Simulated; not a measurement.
# How long does full CI take for MgGeH?

MgGeH has 3 atoms, and is taken here as neutral and with spin multiplicity 2. A run at the full CI/6-31G level (44 basis functions) took 4.1 min, on 1 thread of an Arm Neoverse V2. Every run below took under five minutes.

Neighbour distances: Mg–Ge 2.49 Å, Ge–H 1.55 Å. Single points, run with an electronic-structure code.

| Method | Basis | Energy (hartree) | Correlation energy (hartree) | Wall time | Hardware | Notes |
| --- | --- | --- | --- | --- | --- | --- |
| PBE | cc-pVDZ (50 functions) | −2277.12533 | – | 9.5 s | 1 thread, AMD EPYC 7R13 (Zen 3) | unrestricted |
| r²SCAN | cc-pVDZ (50 functions) | −2277.53270 | – | 17 s | 1 thread, AMD EPYC 7R13 (Zen 3) | unrestricted |
| HF | cc-pVDZ (50 functions) | −2275.48042 | – | 3.1 s | 1 thread, AMD EPYC 7R13 (Zen 3) | unrestricted |
| HSE06 | cc-pVDZ (50 functions) | −2277.19645 | – | 15 s | 1 thread, AMD EPYC 7R13 (Zen 3) | unrestricted |
| PBE0 | cc-pVDZ (50 functions) | −2277.20117 | – | 9.0 s | 1 thread, AMD EPYC 7R13 (Zen 3) | unrestricted |
| ωB97M-V | cc-pVDZ (50 functions) | −2277.43120 | – | 45 s | 1 thread, AMD EPYC 7R13 (Zen 3) | unrestricted |
| B2PLYP | cc-pVDZ (50 functions) | −2277.02944 | – | 7.5 s | 1 thread, AMD EPYC 7R13 (Zen 3) | 19 frozen orbitals; unrestricted |
| MP2 | def2-SVPD (67 functions) | −2275.21775 | −0.09200 | 6.5 s | 1 thread, Arm Neoverse V2 | 19 frozen orbitals; restricted open-shell |
| RPA@PBE | cc-pVDZ (50 functions) | −2275.64230 | −0.18719 | 15 s | 1 thread, AMD EPYC 7R13 (Zen 3) | 19 frozen orbitals; unrestricted |
| CCSDTQ | cc-pVDZ (50 functions) | −2275.57797 | −0.09755 | 28 s | 1 × NVIDIA H100 + 2 threads, AMD EPYC 7R13 (Zen 3) | 19 frozen orbitals; unrestricted |
| full CI | 6-31G (44 functions) | −2275.20266 | – | 4.1 min | 1 thread, Arm Neoverse V2 | 19 frozen orbitals; restricted open-shell |

No ratio to PBE/cc-pVDZ is drawn for the higher levels, because of different hardware or settings or searches for a lower state. ⟨S²⟩ of the unrestricted determinant reaches 1.78, against 0.75 for a pure spin state. A busy host probably lengthened the run of CCSDTQ/cc-pVDZ.

The full CI/6-31G run was launched with `dft run in.yaml --threads 1 --pin off --events-out ev --progress --plain --max-ram 2393MiB`.

Each time is the wall time of a single run on a shared host, where other jobs can slow it. Other jobs may have used the GPU too. The program was a development build of December 2026, and later builds may differ in speed. Unless noted, its times include a search for a lower state from other starts. The results hold for the settings shown, and need not be converged.
